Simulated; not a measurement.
How long does CCSDT(Q) take for GeSe?

GeSe has 2 atoms, and is taken here as neutral and with spin multiplicity 3, which need not be its ground state. A run at the CCSDT(Q)/cc-pVDZ level (54 basis functions) needed 19 s, on 1 thread of an AMD EPYC. Every run below took under a minute.

Neighbour distances: Ge–Se 2.14 Å. Single points, run with an electronic-structure code. Each one ran with 1 thread of an AMD EPYC.

Method     Basis                    Energy (hartree)  Correlation energy (hartree)  Dipole (D)  Wall time  Notes
PBE        cc-pVDZ (54 functions)   −4477.75601       –                             –           16 s       unrestricted
r²SCAN     cc-pVDZ (54 functions)   −4478.40500       –                             0.64        33 s       unrestricted; also forces
HF         cc-pVDZ (54 functions)   −4475.11569       –                             –           11 s       unrestricted
B3LYP      cc-pVDZ (54 functions)   −4478.51054       –                             –           16 s       unrestricted
CAM-B3LYP  cc-pVDZ (54 functions)   −4478.67277       –                             –           11 s       unrestricted
ωB97X-V    cc-pVDZ (54 functions)   −4478.00850       –                             –           24 s       unrestricted
B2PLYP     cc-pVDZ (54 functions)   −4477.58715       –                             –           12 s       28 frozen orbitals; unrestricted
MP2        def2-SVP (64 functions)  −4474.76184       −0.14507                      –           23 s       28 frozen orbitals; unrestricted
RPA@PBE    cc-pVDZ (54 functions)   −4475.36124       −0.28587                      –           23 s       28 frozen orbitals; unrestricted
CCSD(T)    cc-pVDZ (54 functions)   −4475.28949       −0.17380                      –           48 s       28 frozen orbitals; unrestricted; also forces
CCSDT(Q)   cc-pVDZ (54 functions)   −4475.28626       −0.19761                      –           19 s       28 frozen orbitals; restricted open-shell; no search from other starts

No ratio to PBE/cc-pVDZ is drawn for the higher levels, because of different settings or searches for a lower state.

The CCSDT(Q)/cc-pVDZ run was launched with:
    dft run in.yaml --threads 1 --pin off --events-out ev --progress --plain --max-ram 2393MiB

Each time is the wall time of a single run on a host shared with other jobs, which makes it rough. The times of the program are those of a development build of December 2026. Unless noted, its times include a search for a lower state from other starts. The results hold for the settings shown, and need not be converged.
